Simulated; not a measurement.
# The cost of calculations on SnSi2H4

SnSi2H4 (SMILES [SiH]#[Sn][SiH3]) has 7 atoms, and is taken here as neutral and with spin multiplicity 1. A run at the r²SCAN-D4/def2-SVP level (82 basis functions) took 4.5 s, on 1 thread of an Arm Neoverse N1. Every run below took under ten seconds.

Neighbour distances: Sn–Si 2.36 to 2.59 Å, Si–H 1.46 to 1.47 Å. Single points, computed with an electronic-structure code. Each run used 1 thread of an Arm Neoverse N1.

| Method | Basis | Energy (hartree) | HOMO–LUMO gap (eV) | Wall time | Notes |
| --- | --- | --- | --- | --- | --- |
| r²SCAN-D4 | def2-SVP (82 functions) | −795.44693 | 1.31 | 4.5 s | no search from other starts; core potential |
| HF | STO-3G (49 functions) | −6536.68331 | – | 1.2 s |  |

No cost ratio is given, since the runs differ in settings.

The r²SCAN-D4/def2-SVP run was launched with `dft run input.yaml --threads 1 --pin off --max-ram 2610MiB --events-out events.jsonl --progress --plain --runs-dir runs`.

Each time is the wall time of a single run on a host shared with other jobs, which makes it rough. The program was a development build of December 2026, and later builds may differ in speed. Unless noted, its times include a search for a lower state from other starts. The results hold for the settings shown, and need not be converged.
